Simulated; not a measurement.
# C3H5FMg at 2 levels of theory: results, times and hardware

C3H5FMg has 10 atoms, and is taken here as neutral and with spin multiplicity 1. A run at the r²SCAN-D4/def2-SVP level (99 basis functions) finished in 2.0 s, on 2 threads of an Arm Neoverse V1.

Neighbour distances include: Mg–F 1.71 Å, Mg–C 2.39 to 2.59 Å, C–C 1.30 to 1.50 Å, Mg–H 1.54 Å. Single points, computed with an electronic-structure code. Each one ran with 2 threads of an Arm Neoverse V1.

| Method | Basis | Energy (hartree) | Wall time | Notes |
| --- | --- | --- | --- | --- |
| r²SCAN-D4 | def2-SVP (99 functions) | −416.80101 | 2.0 s | no search from other starts |
| HF | STO-3G (34 functions) | −410.11949 | 0.14 s |  |

No cost ratio is given, since the runs differ in settings.

The r²SCAN-D4/def2-SVP run was launched with `dft run input.yaml --threads 2 --pin off --max-ram 4350MiB --events-out events.jsonl --progress --plain --runs-dir runs`.

Each time is the wall time of a single run on a host shared with other jobs, which makes it rough. The times of the program are those of a development build of December 2026. Unless noted, its times include a search for a lower state from other starts. Results belong to these settings; their convergence is not shown here.
